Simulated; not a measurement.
# The cost of calculations on GaAlHCl

GaAlHCl has 4 atoms, and is taken here as neutral and with spin multiplicity 3, which need not be its ground state. A run at the CCSDT(Q)/cc-pVDZ level (68 basis functions) needed 75 s, on 1 thread of an Arm Neoverse V2. Every run below took under five minutes.

Neighbour distances: Ga–Cl 2.17 Å, Ga–Al 2.48 Å, Ga–H 1.57 Å. Single points, computed with an electronic-structure code. Settings: cc-pVDZ (68 functions). Each run used 1 thread of an Arm Neoverse V2.

| Method | Energy (hartree) | Correlation energy (hartree) | Wall time | Notes |
| --- | --- | --- | --- | --- |
| PBE | −2627.42371 | – | 6.5 s | unrestricted |
| r²SCAN | −2627.97282 | – | 17 s | unrestricted |
| HF | −2625.23062 | – | 4.5 s | unrestricted |
| B3LYP | −2628.12423 | – | 4.3 s | unrestricted |
| PBE0 | −2627.52570 | – | 5.5 s | unrestricted |
| ωB97M-V | −2627.89363 | – | 22 s | unrestricted |
| B2PLYP | −2627.35456 | – | 5.5 s | 24 frozen orbitals; unrestricted |
| MP2 | −2625.45141 | −0.22371 | 0.96 s | 24 frozen orbitals; restricted open-shell; no search from other starts |
| RPA@PBE | −2625.60913 | −0.42026 | 11 s | 24 frozen orbitals; unrestricted |
| CCSD(T) | −2625.49511 | −0.26449 | 15 s | 24 frozen orbitals; unrestricted |
| CCSDT(Q) | −2625.49719 | −0.26656 | 75 s | 24 frozen orbitals; unrestricted |

No ratio to PBE is drawn for the higher levels, because of different settings or searches for a lower state. CCSDT(Q) lies 2.08 millihartree below CCSD(T).

The CCSDT(Q) run was launched with `dft run in.yaml --threads 1 --pin off --events-out ev --progress --plain --max-ram 2393MiB`.

Each time is the wall time of a single run on a shared host, where other jobs can slow it. The times of the program are those of a development build of December 2026. Unless noted, its times include a search for a lower state from other starts. The results hold for the settings shown, and need not be converged.
